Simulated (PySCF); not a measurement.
The cost of calculations on Ga2SiN2H7OCl3

Ga2SiN2H7OCl3 has 16 atoms, and is taken here as neutral and with spin multiplicity 1. An NMR calculation at the PBE0/pcSseg-1 level (264 basis functions) finished in 67 s in PySCF, on 1 thread of an Arm Neoverse V2. Every run below took under five minutes.

Neighbour distances include: Ga–Ga 3.01 Å, Ga–Cl 2.32 Å, Ga–O 1.87 Å, Ga–N 1.92 to 2.33 Å. NMR calculations, computed with PySCF 2.14.0 (with in-house routines). Settings: density fitting. Hardware for each run: 1 thread of an Arm Neoverse V2.

Method  Basis                     Mean H shielding (ppm)  HOMO–LUMO gap (eV)  Wall time  Notes
B97-D   cc-pVDZ (203 functions)   28.58                   4.40                35 s       continuum solvent, water
PBE0    pcSseg-1 (264 functions)  28.81                   6.45                67 s       also field gradients

No ratio is drawn from the two times, since the runs differ in settings.

Times are wall-clock times, each measured once on a shared host, where other jobs can slow it. Results belong to these settings; their convergence is not shown here.
